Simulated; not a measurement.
# C2H6GeO at 4 levels of theory: results, times and hardware

C2H6GeO (SMILES C=C[O][GeH3]) has 10 atoms, and is taken here as neutral and with spin multiplicity 1. A run at the CCSD(T)/def2-SVP level (104 basis functions) needed 11 s, on 2 threads of an Intel Xeon at 2.7 GHz. Every run below took under a minute.

Neighbour distances include: Ge–O 1.81 Å, C–O 1.35 Å, C–C 1.34 Å, Ge–H 1.53 to 1.54 Å. Single points, run with an electronic-structure code. Each one ran with 2 threads of an Intel Xeon at 2.7 GHz.

| Method | Basis | Energy (hartree) | Correlation energy (hartree) | HOMO–LUMO gap (eV) | Dipole (D) | Wall time | Notes |
| --- | --- | --- | --- | --- | --- | --- | --- |
| PBE0 | def2-TZVPD (222 functions) | −2231.64520 | – | 6.54 | 1.23 | 7.8 s | also forces |
| MP2 | def2-TZVPP (225 functions) | −2230.32727 | −0.82371 | – | – | 5.7 s | 12 frozen orbitals |
| CCSD(T) | def2-SVP (104 functions) | −2229.79985 | −0.74267 | – | – | 11 s | 12 frozen orbitals |

No ratio to PBE0/def2-TZVPD is drawn for MP2/def2-TZVPP or CCSD(T)/def2-SVP, since the runs differ in settings.

Another geometry was used too. Neighbour distances include: Ge–O 1.76 Å, C–O 1.35 Å, C–C 1.32 Å, Ge–H 1.49 to 1.50 Å. Single point, run with an electronic-structure code. Settings: def2-SVP (104 functions); no search from other starts. r²SCAN-D4 took 1.8 s on 2 threads of an Intel Xeon at 2.7 GHz. Result: energy −2231.55047 hartree.

The CCSD(T)/def2-SVP run was launched with `dft run input.yaml --threads 2 --pin off --max-ram 4350MiB --events-out events.jsonl --progress --plain --runs-dir runs`.

Each time is the wall time of a single run on a shared host, where other jobs can slow it. The program was a development build of December 2026, and later builds may differ in speed. Unless noted, its times include a search for a lower state from other starts. Results belong to these settings; their convergence is not shown here.
